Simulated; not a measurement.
C4H4BrClSi at 3 levels of theory: results, times and hardware

C4H4BrClSi (SMILES Cl[SiH]1C=CC(Br)=C1) has 11 atoms, and is taken here as neutral and with spin multiplicity 1. A run at the CCSD(T)/def2-SVP level (144 basis functions) needed 2.0 min, on 2 threads of an Intel Xeon at 2.5 GHz (Skylake/Cascade Lake). Every run below took under five minutes.

Neighbour distances include: C–Br 1.90 Å, Si–Cl 2.08 Å, Si–C 1.88 Å, C–C 1.36 to 1.49 Å. Single points, computed with an electronic-structure code. Each one ran with 2 threads of an Intel Xeon at 2.5 GHz (Skylake/Cascade Lake).

Method   Basis                       Energy (hartree)  Correlation energy (hartree)  Wall time  Notes
MP2      def2-TZVPP (312 functions)  −3475.95260       −1.20456                      84 s       23 frozen orbitals
CCSD(T)  def2-SVP (144 functions)    −3475.05504       −1.05552                      2.0 min    23 frozen orbitals

No ratio is drawn from the two times, since the runs differ in settings.

Another geometry was used too. Neighbour distances include: C–Br 1.90 Å, Si–Cl 2.01 Å, Si–C 1.89 Å, C–C 1.33 to 1.46 Å. Single point, run with an electronic-structure code. Settings: def2-SVP (144 functions); no search from other starts. r²SCAN-D4 took 8.4 s on 2 threads of an Intel Xeon at 2.5 GHz (Skylake/Cascade Lake). Result: energy −3477.88386 hartree, HOMO–LUMO gap 3.26 eV.

The CCSD(T)/def2-SVP run was launched with:
    dft run input.yaml --threads 2 --pin off --max-ram 5220MiB --events-out events.jsonl --progress --plain --runs-dir runs

Each time is the wall time of a single run on a host shared with other jobs, which makes it rough. The times of the program are those of a development build of December 2026. Unless noted, its times include a search for a lower state from other starts. Results belong to these settings; their convergence is not shown here.
